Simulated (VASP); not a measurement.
# YB2C2 at 2 levels of theory: results, times and hardware

The system is a crystal of composition YB2C2. A run at the r²SCAN level (10 atoms, 5×5×3 k mesh) took 3.1 min in VASP, with 1 MPI rank on an AMD EPYC 7R13 (Zen 3). Every run below took under five minutes.

Cell: 10 atoms, space group P4_2/mmc, edges of 3.688, 3.688 and 7.646 Å, angles of 90°, 10.40 Å³ per atom. Single points with forces and stress, run with VASP 6.6.1. Settings: a 5×5×3 k mesh; no spin polarisation. Hardware for each run: 1 MPI rank on an AMD EPYC 7R13 (Zen 3).

| Method | Basis | Gap (eV) | Pressure (GPa) | Largest force (eV/Å) | Wall time | Notes |
| --- | --- | --- | --- | --- | --- | --- |
| RPBE | PAW (B, C, Y_sv), 600 eV | none | 15.8 | 6.709 | 52 s | also fields on a grid |
| r²SCAN | PAW (B, C, Y_sv), 660 eV | none | 11.5 | 6.692 | 3.1 min |  |

No cost ratio is given, since the runs differ in settings. The forces show that the atoms are well away from equilibrium. The time of r²SCAN includes a first step with PBE, which took 52 s.

Each step of the r²SCAN run was launched with `mpirun -np 1 vasp_std > vasp.out`.

Times are wall-clock times, each measured once on a host shared with other jobs, which makes it rough. Results belong to these settings; their convergence is not shown here.
